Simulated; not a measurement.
# Ta23SnO59 at 3 levels of theory: results, times and hardware

The system is a supercell of composition Ta23SnO59 with a charge of +1 per cell. A run at the HSE06 level (83 atoms, 1×1×1 k mesh) finished in 23 s, on one NVIDIA H100 GPU and 4 threads of an AMD EPYC 7R13 (Zen 3). Every run below took under a minute.

Cell: 83 atoms, edges of 13.272, 13.272 and 10.709 Å, angles of 90°, 90° and 50.9°, 17.63 Å³ per atom. Single points with forces, run with an electronic-structure code. Settings: no spin polarisation. Each one ran with one NVIDIA H100 GPU and 4 threads of an AMD EPYC 7R13 (Zen 3).

| Method | Basis | k mesh | Gap (eV) | Largest force (eV/Å) | Wall time |
| --- | --- | --- | --- | --- | --- |
| PBEsol | PAW (an earlier set), 420 eV | 1×1×1 shifted | 2.75 | 0.073 | 5.1 s |
| r²SCAN | PAW (an earlier set), 500 eV | 1×1×1 | 3.36 | 0.160 | 4.7 s |
| HSE06 | PAW (an earlier set), 420 eV | 1×1×1 | 4.46 | 0.296 | 23 s |

No ratio to PBEsol is drawn for r²SCAN or HSE06, since the runs differ in settings.

Times are wall-clock times, each measured once on a shared host, where other jobs can slow it. Other jobs may have used the GPU too. The times of the program are those of a development build of December 2026. Gaps lie between the cell's highest filled and lowest empty level on the k mesh. Results belong to these settings; their convergence is not shown here.
